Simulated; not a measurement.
# How long does HSE06 take for W24NS47?

The system is a supercell of composition W24NS47 with a charge of +1 per cell. A run at the HSE06 level (72 atoms, 1×1×1 shifted k mesh) needed 61 s, on one NVIDIA H100 GPU and 4 threads of an AMD EPYC 7R13 (Zen 3), building on an earlier run. Every run below took under five minutes.

Cell: 72 atoms, edges of 10.833, 10.833 and 12.165 Å, angles of 90°, 90° and 120°, 17.17 Å³ per atom. Single points with forces, computed with an electronic-structure code. Settings: spin-polarised; total moment held. Each run used one NVIDIA H100 GPU and 4 threads of an AMD EPYC 7R13 (Zen 3).

| Method | Basis | k mesh | Gap (eV) | Largest force (eV/Å) | Net moment (μB) | Wall time | Notes |
| --- | --- | --- | --- | --- | --- | --- | --- |
| PBE | PAW (an earlier set), 420 eV | 2×2×2 shifted | none | 0.099 | 2.00 | 23 s | started from an earlier run; also populations, field gradients and analysis of states |
| r²SCAN | PAW (an earlier set), 500 eV | 2×2×2 shifted | none | 0.273 | 2.00 | 15 s |  |
| HSE06 | PAW (an earlier set), 420 eV | 1×1×1 shifted | 0.07 | 0.579 | 2.00 | 61 s | started from an earlier run; also populations, field gradients and analysis of states |

No ratio to PBE is drawn for r²SCAN or HSE06, since the runs differ in settings. At one k point in this cell, the results of HSE06 may be off.

Each time is the wall time of a single run on a host shared with other jobs, which makes it rough. Other jobs may have used the GPU too. The times of the program are those of a development build of December 2026. With spin, its times can include a search for a lower state. Gaps lie between the cell's highest filled and lowest empty level on the k mesh. The results hold for the settings shown, and need not be converged.
